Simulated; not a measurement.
What PBE and CCSD(T) cost for Si2H3OF

Si2H3OF has 7 atoms, and is taken here as neutral and with spin multiplicity 1. A run at the CCSD(T)/def2-TZVPP level (188 basis functions) took 46 s, on 2 threads of an Arm Neoverse V2. Every run below took under a minute.

Neighbour distances include: Si–Si 2.14 Å, Si–F 1.61 Å, Si–O 1.96 Å, Si–H 1.56 Å. Single points, run with an electronic-structure code. Settings: def2-TZVPP (188 functions). Each one ran with 2 threads of an Arm Neoverse V2.

Method     Energy (hartree)  Correlation energy (hartree)  HOMO–LUMO gap (eV)  Wall time  Notes
PBE-D4     −755.46495        –                             –                   1.9 s
r²SCAN-D4  −755.79371        –                             –                   3.8 s
B3LYP-D4   −755.97195        –                             –                   2.9 s
PBE0-D4    −755.50812        –                             3.82                2.5 s
ωB97M-V    −755.83386        –                             –                   9.5 s
CCSD(T)    −754.75225        −0.79657                      –                   46 s       12 frozen orbitals

On like hardware and at like settings, r²SCAN-D4 took about 2.0 times as long as PBE-D4, ωB97M-V about 5.0 times and CCSD(T) about 24 times.

The CCSD(T) run was launched with:
    dft run in.yaml --threads 2 --pin off --events-out ev --progress --plain --max-ram 4352MiB

Each time is the wall time of a single run on a shared host, where other jobs can slow it. The program was a development build of December 2026, and later builds may differ in speed. Unless noted, its times include a search for a lower state from other starts. The results hold for the settings shown, and need not be converged.
